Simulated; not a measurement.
# Sr7Ti8SbO24 at 2 levels of theory: results, times and hardware

The system is a supercell of composition Sr7Ti8SbO24 with a charge of +1 per cell. A run at the HSE06 level (40 atoms, 1×1×1 shifted k mesh) needed 83 s, on 7 threads of an Arm Neoverse V2.

Starting cell: 40 atoms, edges of 7.783 Å, angles of 90°, 11.79 Å³ per atom. Relaxation of the atoms, computed with an electronic-structure code. Further output: populations. Settings: plane waves to 420 eV with PAW; a 1×1×1 shifted k mesh; no spin polarisation; symmetry off. PBEsol took 44 s on 7 threads of an Arm Neoverse V2. Result: gap 2.81 eV.

Cell: 40 atoms, edges of 7.783 Å, angles of 90°, 11.79 Å³ per atom. Its atoms' positions may differ from those above. Single point with forces, populations and analysis of states, run with an electronic-structure code. Settings: plane waves to 420 eV with PAW; a 1×1×1 shifted k mesh; no spin polarisation; symmetry off. HSE06 took 83 s on 7 threads of an Arm Neoverse V2. Result: gap 4.25 eV, largest force 0.537 eV/Å.

The forces show that the atoms are well away from equilibrium.

The HSE06 run was launched with `dft run in.yaml --threads 7 --pin off --max-ram 13300MiB --runs-dir r --events-out ev --progress --plain`.

Times are wall-clock times, each measured once on a host shared with other jobs, which makes it rough. The times of the program are those of a development build of December 2026. Gaps lie between the cell's highest filled and lowest empty level on the k mesh. The 1×1×1 mesh is coarse, and a denser one would cost more. Results belong to these settings; their convergence is not shown here.
